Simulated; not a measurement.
# The cost of calculations on C4H11BO

C4H11BO (SMILES BCCCOC) has 17 atoms, and is taken here as neutral and with spin multiplicity 1. A run at the CCSD(T)/def2-SVP level (139 basis functions) needed 36 s, on 2 threads of an Intel Xeon Platinum 8259CL (Cascade Lake). Every run below took under a minute.

Neighbour distances include: C–O 1.40 to 1.41 Å, C–C 1.52 to 1.53 Å, B–C 1.55 Å, C–H 1.10 to 1.12 Å. Single points, run with an electronic-structure code. Hardware for each run: 2 threads of an Intel Xeon Platinum 8259CL (Cascade Lake).

| Method | Basis | Energy (hartree) | Correlation energy (hartree) | Wall time | Notes |
| --- | --- | --- | --- | --- | --- |
| MP2 | def2-TZVPP (340 functions) | −258.52180 | −1.03691 | 14 s | 6 frozen orbitals |
| CCSD(T) | def2-SVP (139 functions) | −258.13759 | −0.94080 | 36 s | 6 frozen orbitals |

No cost ratio is given, since the runs differ in settings.

Another geometry was used too. Neighbour distances include: C–O 1.40 to 1.41 Å, C–C 1.53 Å, B–C 1.57 Å, C–H 1.09 to 1.10 Å. Single point, computed with an electronic-structure code. Settings: def2-SVP (139 functions); no search from other starts. r²SCAN-D4 took 2.9 s on 2 threads of an Intel Xeon Platinum 8259CL (Cascade Lake). Result: energy −258.71693 hartree, HOMO–LUMO gap 3.88 eV.

The CCSD(T)/def2-SVP run was launched with `dft run input.yaml --threads 2 --pin off --max-ram 5220MiB --events-out events.jsonl --progress --plain --runs-dir runs`.

Each time is the wall time of a single run on a shared host, where other jobs can slow it. The times of the program are those of a development build of December 2026. Unless noted, its times include a search for a lower state from other starts. The results hold for the settings shown, and need not be converged.
